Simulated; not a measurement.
# The cost of calculations on Si3H3F

Si3H3F (SMILES F[Si](=[Si])[SiH3]) has 7 atoms, and is taken here as neutral and with spin multiplicity 3, which need not be its ground state. A run at the r²SCAN-D4/def2-SVP level (83 basis functions) took 2.4 s, on 2 threads of an Intel Xeon Platinum 8259CL (Cascade Lake). Every run below took under ten seconds.

Neighbour distances: Si–Si 2.21 to 2.31 Å, Si–F 1.68 Å, Si–H 1.47 to 1.48 Å. Single points, run with an electronic-structure code. Settings: unrestricted. Each one ran with 2 threads of an Intel Xeon Platinum 8259CL (Cascade Lake).

| Method | Basis | Energy (hartree) | Wall time | Notes |
| --- | --- | --- | --- | --- |
| r²SCAN-D4 | def2-SVP (83 functions) | −969.58572 | 2.4 s | no search from other starts |
| HF | STO-3G (35 functions) | −956.47566 | 0.99 s |  |

No ratio is drawn from the two times, since the runs differ in settings.

The r²SCAN-D4/def2-SVP run was launched with `dft run input.yaml --threads 2 --pin off --max-ram 4350MiB --events-out events.jsonl --progress --plain --runs-dir runs`.

Each time is the wall time of a single run on a shared host, where other jobs can slow it. The times of the program are those of a development build of December 2026. Unless noted, its times include a search for a lower state from other starts. The results hold for the settings shown, and need not be converged.
